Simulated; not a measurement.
# What HF and r²SCAN cost for C2H7GaO2

C2H7GaO2 has 12 atoms, and is taken here as neutral and with spin multiplicity 1. A run at the r²SCAN-D4/def2-SVP level (123 basis functions) took 4.5 s, on 2 threads of an Arm Neoverse N1. Every run below took under ten seconds.

Neighbour distances include: Ga–O 2.14 Å, Ga–C 2.03 to 2.06 Å, C–O 1.44 to 1.48 Å, Ga–H 1.58 Å. Single points, run with an electronic-structure code. Each run used 2 threads of an Arm Neoverse N1.

| Method | Basis | Energy (hartree) | HOMO–LUMO gap (eV) | Wall time | Notes |
| --- | --- | --- | --- | --- | --- |
| r²SCAN-D4 | def2-SVP (123 functions) | −2155.10380 | 4.51 | 4.5 s | no search from other starts |
| HF | STO-3G (45 functions) | −2127.37437 | – | 0.55 s |  |

No cost ratio is given, since the runs differ in settings.

The r²SCAN-D4/def2-SVP run was launched with `dft run input.yaml --threads 2 --pin off --max-ram 5220MiB --events-out events.jsonl --progress --plain --runs-dir runs`.

Times are wall-clock times, each measured once on a shared host, where other jobs can slow it. The times of the program are those of a development build of December 2026. Unless noted, its times include a search for a lower state from other starts. Results belong to these settings; their convergence is not shown here.
